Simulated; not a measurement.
# LiPtIn at 3 levels of theory: results, times and hardware

The system is a crystal of composition LiPtIn. A run at the r²SCAN level (3 atoms, 10×10×12 k mesh) finished in 7.4 s, on 4 threads of an Arm Neoverse V1. Every run below took under five minutes.

Cell: 3 atoms, space group P-6m2, edges of 4.440, 4.440 and 2.921 Å, angles of 90°, 90° and 120°, 16.62 Å³ per atom. Single points with forces and stress, run with an electronic-structure code. Settings: no spin polarisation.

| Method | Basis | k mesh | Gap (eV) | Pressure (GPa) | Wall time | Hardware | Notes |
| --- | --- | --- | --- | --- | --- | --- | --- |
| PBE | PAW, 420 eV | 12×12×14 | none | −1.0 | 1.9 min | 1 thread, Arm Neoverse V1 | also analysis of states |
| PBEsol | all-electron LAPW | 8×8×10 | none | −5.4 | 38 s | 1 thread, Intel Xeon Platinum 8488C (Sapphire Rapids) | also populations |
| r²SCAN | PAW, 500 eV | 10×10×12 | none | −3.9 | 7.4 s | 4 threads, Arm Neoverse V1 |  |

No ratio to PBE is drawn for r²SCAN, since the runs differ in hardware and settings.

The r²SCAN run was launched with `dft run input.yaml --threads 4 --pin off --max-ram 9216MiB --backend cpu --events-out ev --progress --plain --runs-dir out`.

Times are wall-clock times, each measured once on a shared host, where other jobs can slow it. The program was a development build of December 2026, and later builds may differ in speed. The results hold for the settings shown, and need not be converged.
